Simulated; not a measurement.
# Al2: results and run times by method

Al2 has 2 atoms, and is taken here with a charge of −1 and with spin multiplicity 4, which need not be its ground state. A run at the CCSDTQ/aug-cc-pVDZ level (54 basis functions) needed 13 s, on one NVIDIA H100 GPU and 5 threads of an AMD EPYC 7R13 (Zen 3). Every run below took under a minute.

Neighbour distances: Al–Al 2.54 Å. Single points, computed with an electronic-structure code. Settings: unrestricted.

| Method | Basis | Energy (hartree) | Correlation energy (hartree) | Wall time | Hardware | Notes |
| --- | --- | --- | --- | --- | --- | --- |
| LDA | aug-cc-pVDZ (54 functions) | −482.72789 | – | 0.58 s | 1 thread, AMD EPYC 7R13 (Zen 3) |  |
| PBE | aug-cc-pVDZ (54 functions) | −484.56254 | – | 1.0 s | 1 thread, AMD EPYC 7R13 (Zen 3) |  |
| r²SCAN | aug-cc-pVDZ (54 functions) | −484.77363 | – | 2.6 s | 1 thread, AMD EPYC 7R13 (Zen 3) |  |
| HF | aug-cc-pVDZ (54 functions) | −483.80654 | – | 1.3 s | 1 thread, AMD EPYC 7R13 (Zen 3) |  |
| B3LYP | aug-cc-pVDZ (54 functions) | −484.86521 | – | 1.2 s | 1 thread, AMD EPYC 7R13 (Zen 3) |  |
| PBE0 | aug-cc-pVDZ (54 functions) | −484.60499 | – | 1.4 s | 1 thread, AMD EPYC 7R13 (Zen 3) |  |
| ωB97M-V | aug-cc-pVDZ (54 functions) | −484.79059 | – | 5.5 s | 1 thread, AMD EPYC 7R13 (Zen 3) |  |
| B2PLYP | aug-cc-pVDZ (54 functions) | −484.58515 | – | 1.9 s | 1 thread, AMD EPYC 7R13 (Zen 3) | 10 frozen orbitals |
| RPA@PBE | aug-cc-pVDZ (54 functions) | −484.01326 | −0.21846 | 1.5 s | 1 thread, AMD EPYC 7R13 (Zen 3) | 10 frozen orbitals |
| CCSD(T) | aug-cc-pVDZ (54 functions) | −483.94217 | −0.13563 | 4.4 s | 1 thread, AMD EPYC 7R13 (Zen 3) | 10 frozen orbitals |
| CCSD(T) | aug-cc-pVTZ (100 functions) | −483.96913 | −0.15129 | 15 s | 1 × NVIDIA H100 + 2 threads, AMD EPYC 7R13 (Zen 3) | 10 frozen orbitals; also forces |
| CCSDT(Q) | aug-cc-pVDZ (54 functions) | −483.94475 | −0.13821 | 21 s | 1 thread, AMD EPYC 7R13 (Zen 3) | 10 frozen orbitals |
| CCSDTQ | aug-cc-pVDZ (54 functions) | −483.94483 | −0.13830 | 13 s | 1 × NVIDIA H100 + 5 threads, AMD EPYC 7R13 (Zen 3) | 10 frozen orbitals |

No ratio to PBE/aug-cc-pVDZ is drawn for the higher levels, because of different hardware or settings or searches for a lower state. The highest filled level lies above zero in at least one run, where the extra charge is then held only by the finite basis. CCSDTQ/aug-cc-pVDZ lies 2.66 millihartree below CCSD(T)/aug-cc-pVDZ.

The CCSDTQ/aug-cc-pVDZ run was launched with `dft run in.yaml --threads 5 --pin off --events-out ev --progress --plain --max-ram 82944MiB --backend cuda --devices 0, --max-vram 75GiB`.

Times are wall-clock times, each measured once on a host shared with other jobs, which makes it rough. Other jobs may have used the GPU too. The times of the program are those of a development build of December 2026. Unless noted, its times include a search for a lower state from other starts. Results belong to these settings; their convergence is not shown here.
